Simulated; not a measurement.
# How long does CCSD(T) take for C2H3Zn?

C2H3Zn has 6 atoms, and is taken here with a charge of +1 and with spin multiplicity 1. A run at the CCSD(T)/def2-TZVPP level (168 basis functions) took 10 s, on 2 threads of an Arm Neoverse V2. Every run below took under a minute.

Neighbour distances: Zn–C 2.26 Å, C–C 1.21 Å, Zn–H 1.51 Å, C–H 1.08 Å. Single points, computed with an electronic-structure code. Settings: def2-TZVPP (168 functions). Each one ran with 2 threads of an Arm Neoverse V2.

| Method | Energy (hartree) | Correlation energy (hartree) | HOMO–LUMO gap (eV) | Wall time | Notes |
| --- | --- | --- | --- | --- | --- |
| PBE-D4 | −1856.70226 | – | – | 3.5 s |  |
| r²SCAN-D4 | −1857.01030 | – | – | 2.9 s |  |
| B3LYP-D4 | −1857.13529 | – | – | 2.1 s |  |
| PBE0-D4 | −1856.72659 | – | 6.85 | 1.9 s |  |
| ωB97M-V | −1856.94297 | – | – | 6.5 s |  |
| CCSD(T) | −1855.78107 | −0.79991 | – | 10 s | 11 frozen orbitals |

On like hardware and at like settings, r²SCAN-D4 took about 0.83 times as long as PBE-D4, ωB97M-V about 1.9 times and CCSD(T) about 2.9 times. A ratio under one can come from fewer iterations or a quieter host.

The CCSD(T) run was launched with `dft run in.yaml --threads 2 --pin off --events-out ev --progress --plain --max-ram 4352MiB`.

Each time is the wall time of a single run on a host shared with other jobs, which makes it rough. The program was a development build of December 2026, and later builds may differ in speed. Unless noted, its times include a search for a lower state from other starts. Results belong to these settings; their convergence is not shown here.
